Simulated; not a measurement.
# What r²SCAN and CCSD(T) cost for C2H5AlClF

C2H5AlClF (SMILES [F][AlH-]1[CH2]C[Cl+]1) has 10 atoms, and is taken here as neutral and with spin multiplicity 1. A run at the CCSD(T)/def2-SVP level (103 basis functions) needed 14 s, on 1 thread of an Arm Neoverse V1. Every run below took under a minute.

Neighbour distances include: Al–Cl 2.52 Å, C–Cl 1.95 Å, Al–F 1.67 Å, Al–C 2.00 Å. Single points, run with an electronic-structure code. Each run used 1 thread of an Arm Neoverse V1.

| Method | Basis | Energy (hartree) | Correlation energy (hartree) | Wall time | Notes |
| --- | --- | --- | --- | --- | --- |
| MP2 | def2-TZVPP (247 functions) | −880.54847 | −0.86824 | 11 s | 13 frozen orbitals |
| CCSD(T) | def2-SVP (103 functions) | −879.95484 | −0.73252 | 14 s | 13 frozen orbitals |

No ratio is drawn from the two times, since the runs differ in settings.

Another geometry was used too. Neighbour distances include: Al–Cl 2.32 Å, C–Cl 1.80 Å, Al–F 1.65 Å, Al–C 2.04 Å. Single point, computed with an electronic-structure code. Settings: def2-SVP (103 functions); no search from other starts. r²SCAN-D4 took 3.3 s on 1 thread of an Arm Neoverse V1. Result: energy −881.26054 hartree.

The CCSD(T)/def2-SVP run was launched with `dft run input.yaml --threads 1 --pin off --max-ram 2610MiB --events-out events.jsonl --progress --plain --runs-dir runs`.

Each time is the wall time of a single run on a shared host, where other jobs can slow it. The times of the program are those of a development build of December 2026. Unless noted, its times include a search for a lower state from other starts. The results hold for the settings shown, and need not be converged.
